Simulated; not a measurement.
# C4H13ClN2Si at 2 levels of theory: results, times and hardware

C4H13ClN2Si has 21 atoms, and is taken here as neutral and with spin multiplicity 1. A geometry optimisation at the B3LYP-D4/STO-3G level (61 basis functions) needed 3.0 min, on 1 thread of an Arm Neoverse V1. Every run below took under five minutes.

Neighbour distances at the start include: Si–Cl 2.13 Å, Si–N 1.82 Å, C–N 1.47 Å, Si–H 1.46 Å. Geometry optimisations, run with an electronic-structure code. Settings: STO-3G (61 functions).

| Method | Energy (hartree) | Dipole (D) | Wall time | Hardware |
| --- | --- | --- | --- | --- |
| PBE | −1007.11046 | 2.01 | 2.6 min | 1 thread, Intel Xeon at 2.7 GHz |
| B3LYP-D4 | −1007.86784 | 2.11 | 3.0 min | 1 thread, Arm Neoverse V1 |

No ratio is drawn from the two times, since the runs differ in hardware.

The B3LYP-D4 run was launched with `dft run input.yaml --threads 1 --pin off --max-ram 2048MiB --backend cpu --events-out ev --progress --plain --runs-dir out`.

Times are wall-clock times, each measured once on a shared host, where other jobs can slow it. The program was a development build of December 2026, and later builds may differ in speed. Unless noted, its times include a search for a lower state from other starts. Results belong to these settings; their convergence is not shown here.
